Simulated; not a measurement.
# How long does r²SCAN take for MgCd2Se?

The system is a crystal of composition MgCd2Se. A run at the r²SCAN level (4 atoms, 12×12×12 k mesh) needed 95 s, on 1 thread of an Intel Xeon at 2.7 GHz. Every run below took under five minutes.

Cell: 4 atoms, space group I4/mmm, edges of 6.879 Å, angles of 146.7°, 146.7° and 47.8°, 24.39 Å³ per atom. Single points with forces and stress, run with an electronic-structure code. Settings: a 12×12×12 k mesh; no spin polarisation. Hardware for each run: 1 thread of an Intel Xeon at 2.7 GHz.

| Method | Basis | Gap (eV) | Pressure (GPa) | Largest force (eV/Å) | Wall time | Notes |
| --- | --- | --- | --- | --- | --- | --- |
| PBE | PAW, 420 eV | none | 0.0 | 0.003 | 3.3 min | also bands on a path, DOS, Bader charges, populations and fields on a grid |
| r²SCAN | PAW, 500 eV | none | −1.6 | 0.057 | 95 s |  |

No ratio is drawn from the two times, since the runs differ in settings.

The r²SCAN run was launched with `dft run input.yaml --threads 1 --pin off --max-ram 2560MiB --backend cpu --events-out ev --progress --plain --runs-dir out`.

Times are wall-clock times, each measured once on a shared host, where other jobs can slow it. The times of the program are those of a development build of December 2026. Results belong to these settings; their convergence is not shown here.
